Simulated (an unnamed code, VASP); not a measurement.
# How long does r²SCAN take for Ir3O?

The system is a crystal of composition Ir3O. A relaxation of cell and atoms at the r²SCAN level (8 atoms, 12×12×8 k mesh) took 94 s in the unnamed code, on 2 threads of an AMD EPYC 9R45 (Zen 5).

Starting cell: 8 atoms, space group P6_322, edges of 5.365, 5.365 and 4.437 Å, angles of 90°, 90° and 120°, 13.83 Å³ per atom. Relaxation of cell and atoms, run with the unnamed code. Settings: plane waves to 500 eV with PAW; a 12×12×8 k mesh; no spin polarisation. r²SCAN took 94 s on 2 threads of an AMD EPYC 9R45 (Zen 5). Result: relaxed volume 13.80 Å³/atom, no gap.

Starting cell: 8 atoms, space group P6_322, edges of 5.302, 5.302 and 4.424 Å, angles of 90°, 90° and 120°, 13.46 Å³ per atom. Relaxation of cell and atoms, computed with VASP 6.6.1. Settings: plane waves to 600 eV with PAW (Ir, O); a 12×12×8 k mesh; no spin polarisation; PBEsol. Result: relaxed volume 13.49 Å³/atom, no gap.

A busy host probably lengthened the run of PBEsol.

The r²SCAN run was launched with `dft run input.yaml --threads 2 --pin off --max-ram 5120MiB --backend cpu --events-out ev --progress --plain --runs-dir out`.

Each time is the wall time of a single run on a host shared with other jobs, which makes it rough. The times of the unnamed code are those of a development build of December 2026. Results belong to these settings; their convergence is not shown here.
